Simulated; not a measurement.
# How long does CCSD(T) take for CIOZn?

CIOZn (SMILES O=[C][Zn][I]) has 4 atoms, and is taken here as neutral and with spin multiplicity 2. A run at the CCSD(T)/def2-SVP level (85 basis functions) needed 62 s, on 1 thread of an Arm Neoverse V1.

Neighbour distances: Zn–I 2.48 Å, Zn–C 2.08 Å, C–O 1.17 Å. Single points, run with an electronic-structure code. Settings: unrestricted; core potential. Hardware for each run: 1 thread of an Arm Neoverse V1.

| Method | Basis | Energy (hartree) | Correlation energy (hartree) | Dipole (D) | Wall time | Notes |
| --- | --- | --- | --- | --- | --- | --- |
| PBE0 | def2-TZVPD (187 functions) | −2190.13060 | – | 1.47 | 25 s | also forces |
| MP2 | def2-TZVPP (176 functions) | −2188.94234 | −1.67310 | – | 24 s | 11 frozen orbitals |
| CCSD(T) | def2-SVP (85 functions) | −2187.65600 | −0.77959 | – | 62 s | 11 frozen orbitals |

No ratio to PBE0/def2-TZVPD is drawn for MP2/def2-TZVPP or CCSD(T)/def2-SVP, since the runs differ in settings.

Another geometry was used too. Neighbour distances: Zn–I 2.61 Å, Zn–C 2.17 Å, C–O 1.14 Å. Single point, run with an electronic-structure code. Settings: def2-SVP (85 functions); unrestricted; no search from other starts; core potential. r²SCAN-D4 took 5.7 s on 1 thread of an Arm Neoverse V1. Result: energy −2190.12484 hartree.

The CCSD(T)/def2-SVP run was launched with `dft run input.yaml --threads 1 --pin off --max-ram 2610MiB --events-out events.jsonl --progress --plain --runs-dir runs`.

Each time is the wall time of a single run on a shared host, where other jobs can slow it. The times of the program are those of a development build of December 2026. Unless noted, its times include a search for a lower state from other starts. The results hold for the settings shown, and need not be converged.
